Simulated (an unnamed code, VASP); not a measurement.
# The cost of calculations on NaCu3O2

The system is a crystal of composition NaCu3O2. A relaxation of cell and atoms at the r²SCAN+rVV10 level (6 atoms, 6×6×6 k mesh) finished in 1.7 h in VASP, with 1 MPI rank on an AMD EPYC (Zen 5).

Starting cell: 6 atoms, space group Immm, edges of 4.664 Å, angles of 106.5°, 99.1° and 123.9°, 12.35 Å³ per atom. Relaxation of cell and atoms, computed with VASP 6.6.1. Settings: plane waves to 660 eV with PAW (Cu, Na_pv, O); a 6×6×6 k mesh; no spin polarisation. r²SCAN+rVV10 took 1.7 h with 1 MPI rank on an AMD EPYC (Zen 5). Result: relaxed volume 12.26 Å³/atom, no gap.

The time of r²SCAN+rVV10 includes a first relaxation with PBE, which took 34 min.

Starting cell: 6 atoms, space group Imm2, edges of 4.806 Å, angles of 122.2°, 116.5° and 91.3°, 13.18 Å³ per atom. Relaxation of cell and atoms, computed with the unnamed code. Settings: plane waves to 420 eV with PAW; a 6×6×6 k mesh; no spin polarisation; PBEsol. Result: relaxed volume 12.35 Å³/atom, no gap.

Each step of the r²SCAN+rVV10 run was launched with `mpirun -np 1 vasp_std > vasp.out`.

Each time is the wall time of a single run on a host shared with other jobs, which makes it rough. The results hold for the settings shown, and need not be converged.
